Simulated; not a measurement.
# The cost of calculations on RuNF4

RuNF4 has 6 atoms, and is taken here with a charge of −1 and with spin multiplicity 1. A run at the RPA@PBE/def2-TZVPD level (237 basis functions) finished in 7.0 s, on 4 threads of an Arm Neoverse V2, building on an earlier run. Every run below took under a minute.

Neighbour distances: Ru–F 1.92 Å, Ru–N 1.58 Å. Single points, run with an electronic-structure code. Settings: def2-TZVPD (237 functions); no search from other starts; core potential; started from an earlier run. Each run used 4 threads of an Arm Neoverse V2.

| Method | Energy (hartree) | Correlation energy (hartree) | HOMO–LUMO gap (eV) | Wall time | Notes |
| --- | --- | --- | --- | --- | --- |
| LDA | −546.32676 | – | 1.88 | 1.2 s |  |
| BLYP-D4 | −549.40057 | – | 1.98 | 2.6 s |  |
| r²SCAN-D4 | −549.28088 | – | 2.29 | 4.2 s |  |
| HF | −546.53997 | – | 13.67 | 2.1 s |  |
| PBE0-D4 | −548.93758 | – | 4.74 | 3.3 s |  |
| r²SCANh-D4 | −549.21279 | – | 3.37 | 5.5 s |  |
| ωB97M-V | −549.18846 | – | 9.55 | 10 s |  |
| MP2 | −548.44614 | −1.90616 | – | 6.0 s | 5 frozen orbitals |
| RPA@PBE | −549.04055 | −2.62172 | – | 7.0 s | 5 frozen orbitals |

No ratio to LDA is drawn for the higher levels, because of a start from an earlier run.

The RPA@PBE run was launched with `dft run in.yaml --threads 4 --pin off --events-out ev --progress --plain --max-ram 3916MiB`.

Times are wall-clock times, each measured once on a shared host, where other jobs can slow it. The program was a development build of December 2026, and later builds may differ in speed. The results hold for the settings shown, and need not be converged.
